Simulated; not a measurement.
# The cost of calculations on C2H5F2N

C2H5F2N (SMILES C[NH2+][C](F)F) has 10 atoms, and is taken here with a charge of +1 and with spin multiplicity 2. A run at the r²SCAN-D4/def2-SVP level (95 basis functions) needed 1.7 s, on 2 threads of an Intel Xeon 6975P-C (Granite Rapids).

Neighbour distances: C–F 1.31 Å, C–N 1.46 to 1.50 Å, N–H 1.04 Å, C–H 1.09 Å. Single points, run with an electronic-structure code. Settings: unrestricted. Each one ran with 2 threads of an Intel Xeon 6975P-C (Granite Rapids).

| Method | Basis | Energy (hartree) | Wall time | Notes |
| --- | --- | --- | --- | --- |
| r²SCAN-D4 | def2-SVP (95 functions) | −332.89664 | 1.7 s | no search from other starts |
| HF | STO-3G (30 functions) | −327.31073 | 0.14 s |  |

No ratio is drawn from the two times, since the runs differ in settings.

The r²SCAN-D4/def2-SVP run was launched with `dft run input.yaml --threads 2 --pin off --max-ram 4350MiB --events-out events.jsonl --progress --plain --runs-dir runs`.

Each time is the wall time of a single run on a host shared with other jobs, which makes it rough. The times of the program are those of a development build of December 2026. Unless noted, its times include a search for a lower state from other starts. The results hold for the settings shown, and need not be converged.
